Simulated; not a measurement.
The cost of calculations on C5H7NSi

C5H7NSi (SMILES C#CC(C#N)[SiH2]C) has 14 atoms, and is taken here as neutral and with spin multiplicity 1. A run at the r²SCAN-D4/def2-SVP level (137 basis functions) finished in 2.6 s, on 2 threads of an Arm Neoverse V2. Every run below took under ten seconds.

Neighbour distances include: Si–C 1.89 to 1.94 Å, C–N 1.14 Å, C–C 1.20 to 1.45 Å, Si–H 1.47 Å. Single points, run with an electronic-structure code. Each one ran with 2 threads of an Arm Neoverse V2.

Method     Basis                     Energy (hartree)  HOMO–LUMO gap (eV)  Wall time  Notes
r²SCAN-D4  def2-SVP (137 functions)  −538.44610        6.52                2.6 s      no search from other starts
HF         STO-3G (46 functions)     −530.36320        –                   0.24 s

No ratio is drawn from the two times, since the runs differ in settings.

The r²SCAN-D4/def2-SVP run was launched with:
    dft run input.yaml --threads 2 --pin off --max-ram 5220MiB --events-out events.jsonl --progress --plain --runs-dir runs

Times are wall-clock times, each measured once on a host shared with other jobs, which makes it rough. The times of the program are those of a development build of December 2026. Unless noted, its times include a search for a lower state from other starts. The results hold for the settings shown, and need not be converged.
